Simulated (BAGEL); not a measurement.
# How long does B3LYP take for GePH3Cl?

GePH3Cl (SMILES [PH2][GeH-][Cl]) has 6 atoms, and is taken here with a charge of −1 and with spin multiplicity 1. A run at the B3LYP/cc-pVDZ level (78 basis functions) took 9.0 s in BAGEL, on 1 thread of an Arm Neoverse V2. Every run below took under ten seconds.

Neighbour distances: Ge–Cl 2.30 Å, Ge–P 2.42 Å, Ge–H 1.70 Å, P–H 1.37 to 1.38 Å. Single points, computed with BAGEL 1.2.2. Settings: cc-pVDZ (78 functions); density fitting with qzvpp-jkfit. Each one ran with 1 thread of an Arm Neoverse V2.

| Method | Energy (hartree) | HOMO–LUMO gap (eV) | Wall time |
| --- | --- | --- | --- |
| HF | −2877.38979 | 10.83 | 2.2 s |
| B3LYP | −2880.50168 | 5.21 | 9.0 s |
| PBE0 | −2879.87703 | 5.57 | 9.0 s |

No ratio to HF is drawn for B3LYP or PBE0, because of a very short run.

The B3LYP run was launched with `BAGEL_NUM_THREADS=1 BAGEL dft.json > dft.out`.

Times are wall-clock times, each measured once on a host shared with other jobs, which makes it rough. The results hold for the settings shown, and need not be converged.
